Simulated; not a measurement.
# The cost of calculations on MoCl6

The system is a periodic cell of composition MoCl6. A run at the r²SCAN level (21 atoms, 3×3×5 k mesh) needed 3.0 min, on 1 thread of an Arm Neoverse V1.

Cell: 21 atoms, space group P-3m1, edges of 10.650, 10.650 and 5.681 Å, angles of 90°, 90° and 120°, 26.57 Å³ per atom. Single points with forces, stress, populations and field gradients, run with an electronic-structure code. Settings: a 3×3×5 k mesh; no spin polarisation. Hardware for each run: 1 thread of an Arm Neoverse V1.

| Method | Basis | Gap (eV) | Pressure (GPa) | Largest force (eV/Å) | Wall time |
| --- | --- | --- | --- | --- | --- |
| PBE | PAW, 420 eV | 1.00 | 1.6 | 0.168 | 89 s |
| r²SCAN | PAW, 500 eV | 1.16 | 0.2 | 0.056 | 3.0 min |

No ratio is drawn from the two times, since the runs differ in settings.

The r²SCAN run was launched with `dft run input.yaml --threads 1 --pin off --max-ram 2560MiB --backend cpu --events-out ev --progress --plain --runs-dir out`.

Each time is the wall time of a single run on a shared host, where other jobs can slow it. The times of the program are those of a development build of December 2026. Gaps are read on the k mesh, which can miss the band edges. The results hold for the settings shown, and need not be converged.
